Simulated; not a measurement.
C4H8N2Si: results and run times by method

C4H8N2Si (SMILES Cc1c[nH]nc1[SiH3]) has 15 atoms, and is taken here as neutral and with spin multiplicity 1. A run at the r²SCAN-D4/def2-SVP level (142 basis functions) needed 1.6 s, on 2 threads of an Intel Xeon 6975P-C (Granite Rapids). Every run below took under ten seconds.

Neighbour distances include: Si–C 1.87 Å, N–N 1.33 Å, C–N 1.33 to 1.35 Å, C–C 1.37 to 1.49 Å. Single points, computed with an electronic-structure code. Each run used 2 threads of an Intel Xeon 6975P-C (Granite Rapids).

Method     Basis                     Energy (hartree)  HOMO–LUMO gap (eV)  Wall time  Notes
r²SCAN-D4  def2-SVP (142 functions)  −555.74812        5.51                1.6 s      no search from other starts
HF         STO-3G (47 functions)     −547.34374        –                   0.20 s

No ratio is drawn from the two times, since the runs differ in settings.

The r²SCAN-D4/def2-SVP run was launched with:
    dft run input.yaml --threads 2 --pin off --max-ram 5220MiB --events-out events.jsonl --progress --plain --runs-dir runs

Each time is the wall time of a single run on a host shared with other jobs, which makes it rough. The times of the program are those of a development build of December 2026. Unless noted, its times include a search for a lower state from other starts. The results hold for the settings shown, and need not be converged.
